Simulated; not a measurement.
Timings for YGa2Al5N8: PBE and r²SCAN

The system is a crystal of composition YGa2Al5N8. A relaxation of cell and atoms at the r²SCAN level (16 atoms, 6×6×6 k mesh) needed 5.9 min, on 2 threads of an Intel Xeon at 2.5 GHz (Skylake/Cascade Lake).

Starting cell: 16 atoms, space group I-4m2, edges of 6.384 Å, angles of 60°, 11.50 Å³ per atom. Relaxation of cell and atoms, computed with an electronic-structure code. Settings: plane waves to 500 eV with PAW; a 6×6×6 k mesh; no spin polarisation. r²SCAN took 5.9 min on 2 threads of an Intel Xeon at 2.5 GHz (Skylake/Cascade Lake). Result: relaxed volume 11.59 Å³/atom, gap 2.82 eV.

Starting cell: 16 atoms, space group I-4m2, edges of 6.434 Å, angles of 60°, 11.77 Å³ per atom. Relaxation of cell and atoms, run with an electronic-structure code. Settings: plane waves to 420 eV with PAW; an 8×8×8 k mesh; no spin polarisation. PBE took 3.7 min on 2 threads of an Arm Neoverse V2. Result: relaxed volume 11.86 Å³/atom, gap 2.18 eV.

The r²SCAN run was launched with:
    dft run input.yaml --threads 2 --pin off --max-ram 5120MiB --backend cpu --events-out ev --progress --plain --runs-dir out

Times are wall-clock times, each measured once on a shared host, where other jobs can slow it. The program was a development build of December 2026, and later builds may differ in speed. Gaps are read on the k mesh, which can miss the band edges. The results hold for the settings shown, and need not be converged.
